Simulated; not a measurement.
# What PBE and r²SCAN cost for TiBr3

The system is a periodic cell of composition TiBr3. A run at the r²SCAN+U level (8 atoms, 4×4×3 k mesh) needed 3.1 min, on 8 threads of an Arm Neoverse V2. Every run below took under ten minutes.

Cell: 8 atoms, space group P-1, edges of 6.424, 6.438 and 7.236 Å, angles of 63.7°, 63.8° and 60.1°, 27.89 Å³ per atom. Single points with forces and stress, computed with an electronic-structure code. Settings: spin-polarised.

| Method | Basis | k mesh | Gap (eV) | Pressure (GPa) | Largest force (eV/Å) | Net moment (μB) | Wall time | Hardware | Notes |
| --- | --- | --- | --- | --- | --- | --- | --- | --- | --- |
| PBE+U | PAW, 420 eV | 4×4×4 | 2.50 | 3.0 | 0.230 | 0.00 | 7.2 min | 2 threads, AMD EPYC (Zen 3) | U = 3.9 eV on Ti |
| r²SCAN+U | PAW, 500 eV | 4×4×3 | 1.65 | 1.2 | 0.214 | 2.00 | 3.1 min | 8 threads, Arm Neoverse V2 | U = 2 eV on Ti; also populations |

No cost ratio is given, since the runs differ in hardware and settings.

The r²SCAN+U run was launched with `dft run input.yaml --threads 8 --pin off --max-ram 12288MiB --backend cpu --events-out ev --progress --plain --runs-dir out`.

Each time is the wall time of a single run on a shared host, where other jobs can slow it. The program was a development build of December 2026, and later builds may differ in speed. Gaps are read on the k mesh, which can miss the band edges. Results belong to these settings; their convergence is not shown here.
